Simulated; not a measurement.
# Timings for AsH3O2: PBE, CCSD(T) and more

AsH3O2 has 6 atoms, and is taken here with a charge of +1 and with spin multiplicity 2. A run at the CCSD(T)/def2-TZVPP level (152 basis functions) took 2.8 min, on 2 threads of an Arm Neoverse V1.

Neighbour distances: As–O 1.79 Å, As–H 1.52 Å, O–H 0.96 Å. Single points, run with an electronic-structure code. Settings: unrestricted. Each one ran with 2 threads of an Arm Neoverse V1.

| Method | Basis | Energy (hartree) | Correlation energy (hartree) | Wall time | Notes |
| --- | --- | --- | --- | --- | --- |
| PBE-D4 | def2-TZVPP (152 functions) | −2387.37424 | – | 3.9 s |  |
| r²SCAN-D4 | def2-TZVPP (152 functions) | −2387.77738 | – | 8.0 s |  |
| B3LYP-D4 | def2-TZVPP (152 functions) | −2387.90233 | – | 5.5 s |  |
| PBE0-D4 | def2-TZVPP (152 functions) | −2387.42402 | – | 4.9 s |  |
| ωB97M-V | def2-TZVPP (152 functions) | −2387.67911 | – | 16 s |  |
| B2PLYP | def2-TZVPP (152 functions) | −2387.38698 | – | 16 s | 11 frozen orbitals |
| MP2 | def2-QZVPP (293 functions) | −2386.51800 | −1.04929 | 44 s | 11 frozen orbitals |
| CCSD(T) | def2-TZVPP (152 functions) | −2386.18488 | −0.76941 | 2.8 min | 11 frozen orbitals |

No ratio to PBE-D4/def2-TZVPP is drawn for the higher levels, because of different settings or searches for a lower state.

The CCSD(T)/def2-TZVPP run was launched with `dft run in.yaml --threads 2 --pin off --events-out ev --progress --plain --max-ram 4352MiB`.

Each time is the wall time of a single run on a host shared with other jobs, which makes it rough. The times of the program are those of a development build of December 2026. Unless noted, its times include a search for a lower state from other starts. Results belong to these settings; their convergence is not shown here.
